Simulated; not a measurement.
# The cost of calculations on C3H4AgIN2

C3H4AgIN2 has 11 atoms, and is taken here as neutral and with spin multiplicity 1. A run at the RPA@PBE/def2-TZVP level (269 basis functions) took 7.5 s, on 4 threads of an Intel Xeon 6975P-C (Granite Rapids), building on an earlier run.

Neighbour distances include: Ag–I 2.57 Å, Ag–N 2.14 Å, N–N 1.35 Å, C–N 1.35 to 1.36 Å. Single points, computed with an electronic-structure code. Settings: no search from other starts. Each one ran with 4 threads of an Intel Xeon 6975P-C (Granite Rapids).

| Method | Basis | Energy (hartree) | Correlation energy (hartree) | HOMO–LUMO gap (eV) | Dipole (D) | Wall time | Notes |
| --- | --- | --- | --- | --- | --- | --- | --- |
| PBE-D4 | def2-TZVP (269 functions) | −670.82153 | – | 2.85 | 9.87 | 2.4 s | core potential; started from an earlier run; also forces |
| r²SCAN-D4 | def2-TZVP (269 functions) | −671.12364 | – | 3.20 | – | 3.2 s | core potential; started from an earlier run |
| HF | STO-3G (83 functions) | −12219.33444 | – | 9.87 | – | 0.60 s |  |
| HSE06-D4 | def2-TZVP (269 functions) | −670.81887 | – | 4.00 | – | 3.2 s | core potential; started from an earlier run |
| PBE0-D4 | def2-TZVP (269 functions) | −670.83368 | – | 4.76 | – | 3.2 s | core potential; started from an earlier run |
| r²SCAN0-D4 | def2-TZVP (269 functions) | −671.02505 | – | 5.00 | – | 4.1 s | core potential; started from an earlier run |
| MP2 | def2-TZVP (269 functions) | −669.60384 | −1.86225 | – | – | 3.9 s | 9 frozen orbitals; core potential; started from an earlier run |
| RPA@PBE | def2-TZVP (269 functions) | −670.25018 | −2.59017 | – | – | 7.5 s | 9 frozen orbitals; core potential; started from an earlier run |

No ratio to PBE-D4/def2-TZVP is drawn for the higher levels, since the runs differ in settings.

The RPA@PBE/def2-TZVP run was launched with `dft run in.yaml --threads 4 --pin off --events-out ev --progress --plain --max-ram 4787MiB`.

Times are wall-clock times, each measured once on a shared host, where other jobs can slow it. The times of the program are those of a development build of December 2026. Results belong to these settings; their convergence is not shown here.
